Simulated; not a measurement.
# GaSiH4OCl: results and run times by method

GaSiH4OCl has 8 atoms, and is taken here as neutral and with spin multiplicity 3, which need not be its ground state. A run at the r²SCAN-D4/def2-SVP level (102 basis functions) needed 6.9 s, on 2 threads of an AMD EPYC 7R43 (Zen 3).

Neighbour distances: Ga–Cl 2.20 Å, Ga–O 1.86 Å, Si–O 1.61 Å, Si–H 1.46 to 1.48 Å. No bond of normal length joins GaSiH3OCl and H, which come within 2.31 Å. Single points, computed with an electronic-structure code. Settings: unrestricted. Hardware for each run: 2 threads of an AMD EPYC 7R43 (Zen 3).
- r²SCAN-D4 (def2-SVP, 102 functions; no search from other starts): 6.9 s; energy −2751.50669 hartree
- HF (STO-3G, 45 functions): 11 s; energy −2717.29980 hartree

No cost ratio is given, since the runs differ in settings.

The r²SCAN-D4/def2-SVP run was launched with `dft run input.yaml --threads 2 --pin off --max-ram 4350MiB --events-out events.jsonl --progress --plain --runs-dir runs`.

Times are wall-clock times, each measured once on a host shared with other jobs, which makes it rough. The program was a development build of December 2026, and later builds may differ in speed. Unless noted, its times include a search for a lower state from other starts. The results hold for the settings shown, and need not be converged.
